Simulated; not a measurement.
# C2B at 12 levels of theory: results, times and hardware

C2B has 3 atoms, and is taken here as neutral and with spin multiplicity 2. A run at the CCSDT(Q)/cc-pVTZ level (90 basis functions) finished in 22 s, on one NVIDIA H100 GPU and 2 threads of an AMD EPYC 7R13 (Zen 3). Every run below took under a minute.

Neighbour distances: C–C 1.24 Å, B–C 1.42 Å. Single points, computed with an electronic-structure code. Settings: cc-pVTZ (90 functions).

| Method | Energy (hartree) | Correlation energy (hartree) | Wall time | Hardware | Notes |
| --- | --- | --- | --- | --- | --- |
| PBE | −100.69161 | – | 2.5 s | 1 × NVIDIA H100 + 2 threads, AMD EPYC 7R13 (Zen 3) | unrestricted |
| r²SCAN | −100.76874 | – | 1.7 s | 1 × NVIDIA H100 + 2 threads, AMD EPYC 7R13 (Zen 3) | unrestricted |
| HF | −100.22464 | – | 2.9 s | 1 thread, AMD EPYC 7R13 (Zen 3) | unrestricted |
| B3LYP | −100.83616 | – | 1.7 s | 1 × NVIDIA H100 + 2 threads, AMD EPYC 7R13 (Zen 3) | unrestricted |
| PBE0 | −100.69173 | – | 2.0 s | 1 × NVIDIA H100 + 2 threads, AMD EPYC 7R13 (Zen 3) | unrestricted |
| ωB97M-V | −100.79181 | – | 4.3 s | 1 × NVIDIA H100 + 2 threads, AMD EPYC 7R13 (Zen 3) | unrestricted |
| B2PLYP | −100.74200 | – | 5.0 s | 1 × NVIDIA H100 + 2 threads, AMD EPYC 7R13 (Zen 3) | 3 frozen orbitals; unrestricted |
| RPA@PBE | −100.76387 | −0.58563 | 4.8 s | 1 × NVIDIA H100 + 2 threads, AMD EPYC 7R13 (Zen 3) | 3 frozen orbitals; unrestricted |
| CCSD(T) | −100.59084 | −0.37403 | 2.8 s | 1 × NVIDIA H100 + 2 threads, AMD EPYC 7R13 (Zen 3) | 3 frozen orbitals; restricted open-shell |
| CCSDT(Q) | −100.59530 | −0.37065 | 22 s | 1 × NVIDIA H100 + 2 threads, AMD EPYC 7R13 (Zen 3) | 3 frozen orbitals; unrestricted |

No ratio to PBE is drawn for the higher levels, because of different settings or searches for a lower state. ⟨S²⟩ of the unrestricted determinant reaches 1.13, against 0.75 for a pure spin state. The T1 diagnostic reaches 0.077, so coupled cluster is less dependable here than usual. A busy host probably lengthened the run of PBE.

Another geometry was used too. Neighbour distances: C–C 1.28 Å, B–C 1.37 Å. Single points, run with an electronic-structure code. Settings: def2-TZVP (93 functions); unrestricted; no search from other starts; started from an earlier run. Each run used 4 threads of an Arm Neoverse V1.

| Method | Energy (hartree) | Correlation energy (hartree) | Wall time | Notes |
| --- | --- | --- | --- | --- |
| PBE-D4 | −100.69933 | – | 0.55 s |  |
| MP2 | −100.54220 | −0.31005 | 0.30 s | 3 frozen orbitals |

No cost ratio is given, because of a start from an earlier run. ⟨S²⟩ of the unrestricted determinant reaches 1.17, against 0.75 for a pure spin state.

The CCSDT(Q)/cc-pVTZ run was launched with `dft run in.yaml --threads 2 --pin off --events-out ev --progress --plain --max-ram 16896MiB --backend cuda --devices 0, --max-vram 18GiB`.

Times are wall-clock times, each measured once on a shared host, where other jobs can slow it. Other jobs may have used the GPU too. The times of the program are those of a development build of December 2026. Unless noted, its times include a search for a lower state from other starts. Results belong to these settings; their convergence is not shown here.
